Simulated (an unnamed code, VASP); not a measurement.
# Sn32C32F at 2 levels of theory: results, times and hardware

The system is a supercell of composition Sn32C32F with a charge of −1 per cell. A run at the HSE06 level (65 atoms, 1×1×1 shifted k mesh) took 30 s in the unnamed code, on one NVIDIA GB300 GPU and 8 threads of an Arm Neoverse V2.

Cell: 65 atoms, edges of 10.068 Å, angles of 90°, 15.70 Å³ per atom. Single point with forces, populations and analysis of states, run with the unnamed code. Settings: plane waves to 420 eV with PAW; a 1×1×1 shifted k mesh; no spin polarisation; symmetry off. HSE06 took 30 s on one NVIDIA GB300 GPU and 8 threads of an Arm Neoverse V2. Result: gap 2.87 eV, largest force 0.063 eV/Å.

The cell is the same as above. Single point with forces and stress, run with VASP 6.6.1. Settings: plane waves to 520 eV with PAW (C, F, Sn_d); a 1×1×1 shifted k mesh; no spin polarisation; symmetry off; PBEsol. Result: largest force 0.089 eV/Å.

A busy host probably lengthened the run of PBEsol.

The HSE06 run was launched with `dft run in.yaml --threads 8 --pin off --max-ram 118750MiB --runs-dir r --events-out ev --progress --plain --backend cuda --devices 0,`.

Times are wall-clock times, each measured once on a shared host, where other jobs can slow it. Other jobs may have used the GPU too. The times of the unnamed code are those of a development build of December 2026. Gaps lie between the cell's highest filled and lowest empty level on the k mesh. Results belong to these settings; their convergence is not shown here.
